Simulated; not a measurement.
W2Si2 at 4 levels of theory: results, times and hardware

W2Si2 has 4 atoms, and is taken here as neutral and with spin multiplicity 1. A run at the B2PLYP/def2-SVP level (100 basis functions) took 8.5 s, on 4 threads of an Arm Neoverse V1. Every run below took under ten seconds.

Neighbour distances: W–W 2.20 Å, W–Si 2.42 to 3.38 Å, Si–Si 2.33 Å. Single points, run with an electronic-structure code. Settings: no search from other starts; core potential. Each one ran with 4 threads of an Arm Neoverse V1.

Method     Basis                       Energy (hartree)  HOMO–LUMO gap (eV)  Wall time  Notes
PBE-D4     def2-TZVPD (172 functions)  −712.88592        0.77                2.5 s      started from an earlier run
r²SCAN-D4  def2-TZVPD (172 functions)  −713.06684        0.99                5.5 s      started from an earlier run
PBE0-D4    def2-TZVPD (172 functions)  −712.78132        2.18                3.7 s      started from an earlier run
B2PLYP     def2-SVP (100 functions)    −712.31605        –                   8.5 s      10 frozen orbitals; also forces

No ratio to PBE-D4/def2-TZVPD is drawn for r²SCAN-D4/def2-TZVPD, PBE0-D4/def2-TZVPD or B2PLYP/def2-SVP, because of different settings or a start from an earlier run.

The B2PLYP/def2-SVP run was launched with:
    dft run in.yaml --threads 4 --pin off --events-out ev --progress --plain --max-ram 3916MiB

Times are wall-clock times, each measured once on a shared host, where other jobs can slow it. The times of the program are those of a development build of December 2026. Results belong to these settings; their convergence is not shown here.
